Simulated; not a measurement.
# How long does B3LYP take for WH3ClF2?

WH3ClF2 has 7 atoms, and is taken here as neutral and with spin multiplicity 1. A geometry optimisation at the B3LYP-D4/def2-SVP level (93 basis functions) finished in 50 s, on 1 thread of an Arm Neoverse V2.

Neighbour distances at the start: W–Cl 2.39 Å, W–F 1.85 Å, W–H 1.72 Å. Geometry optimisations, computed with an electronic-structure code. Settings: def2-SVP (93 functions); core potential.
- PBE-D4: 38 s on 1 thread of an Arm Neoverse V1; energy −728.22784 hartree, dipole 1.24 D
- B3LYP-D4: 50 s on 1 thread of an Arm Neoverse V2; energy −728.59740 hartree, dipole 1.13 D
- PBE0-D4: 60 s on 1 thread of an Arm Neoverse V1; energy −728.19342 hartree, dipole 1.04 D

No ratio to PBE-D4 is drawn for B3LYP-D4 or PBE0-D4, because of different hardware or possibly different numbers of steps.

The B3LYP-D4 run was launched with `dft run input.yaml --threads 1 --pin off --max-ram 2048MiB --backend cpu --events-out ev --progress --plain --runs-dir out`.

Times are wall-clock times, each measured once on a shared host, where other jobs can slow it. The program was a development build of December 2026, and later builds may differ in speed. Unless noted, its times include a search for a lower state from other starts. The results hold for the settings shown, and need not be converged.
